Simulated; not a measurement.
# How long does CCSD(T) take for CHAlS?

CHAlS (SMILES [AlH][C-]=S) has 4 atoms, and is taken here with a charge of −1 and with spin multiplicity 2. A run at the CCSD(T)/def2-SVPD level (79 basis functions) took 15 s, on 1 thread of an Arm Neoverse V2. Every run below took under a minute.

Neighbour distances: C–S 1.60 Å, Al–C 1.91 Å, Al–H 1.65 Å. Single points, run with an electronic-structure code. Settings: unrestricted. Each one ran with 1 thread of an Arm Neoverse V2.

| Method | Basis | Energy (hartree) | Correlation energy (hartree) | Wall time | Notes |
| --- | --- | --- | --- | --- | --- |
| MP2 | def2-TZVPPD (153 functions) | −678.25037 | −0.37733 | 28 s | 11 frozen orbitals |
| CCSD(T) | def2-SVPD (79 functions) | −677.98782 | −0.37647 | 15 s | 11 frozen orbitals |

No ratio is drawn from the two times, since the runs differ in settings. ⟨S²⟩ of the unrestricted determinant reaches 1.12, against 0.75 for a pure spin state. The T1 diagnostic reaches 0.070, so coupled cluster is less dependable here than usual.

Another geometry was used too. Neighbour distances: C–S 1.68 Å, Al–C 1.91 Å, Al–H 1.75 Å. Single point, run with an electronic-structure code. Settings: def2-SVPD (79 functions); unrestricted; no search from other starts. r²SCAN-D4 took 3.9 s on 1 thread of an Arm Neoverse V2. Result: energy −678.93295 hartree.

⟨S²⟩ of the unrestricted determinant reaches 1.56, against 0.75 for a pure spin state.

The CCSD(T)/def2-SVPD run was launched with `dft run input.yaml --threads 1 --pin off --max-ram 2610MiB --events-out events.jsonl --progress --plain --runs-dir runs`.

Each time is the wall time of a single run on a shared host, where other jobs can slow it. The times of the program are those of a development build of December 2026. Unless noted, its times include a search for a lower state from other starts. The results hold for the settings shown, and need not be converged.
